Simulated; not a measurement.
C2HCl3Si at 3 levels of theory: results, times and hardware

C2HCl3Si has 7 atoms, and is taken here with a charge of +1 and with spin multiplicity 2. A run at the PBE0-D4/def2-TZVP level (216 basis functions) finished in 56 s, on 4 threads of an Intel Xeon at 2.5 GHz. Every run below took under five minutes.

Neighbour distances: Si–Cl 2.05 Å, Si–C 1.81 Å, C–C 1.22 Å, C–H 1.08 Å. Single points, computed with an electronic-structure code. Settings: unrestricted. Hardware for each run: 4 threads of an Intel Xeon at 2.5 GHz.

Method      Basis                       Energy (hartree)  Wall time  Notes
BLYP-D4     def2-TZVP (216 functions)   −1746.70015       20 s       no search from other starts; started from an earlier run
PBE-D3(BJ)  def2-TZVPP (244 functions)  −1750.24375       2.0 min    scalar-relativistic; also forces
PBE0-D4     def2-TZVP (216 functions)   −1746.02786       56 s       no search from other starts

No ratio to PBE-D3(BJ)/def2-TZVPP is drawn for PBE0-D4/def2-TZVP, since the runs differ in settings.

The PBE0-D4/def2-TZVP run was launched with:
    dft run in.yaml --threads 4 --pin off --events-out ev --progress --plain --max-ram 4787MiB

Times are wall-clock times, each measured once on a shared host, where other jobs can slow it. The times of the program are those of a development build of December 2026. Unless noted, its times include a search for a lower state from other starts. Results belong to these settings; their convergence is not shown here.
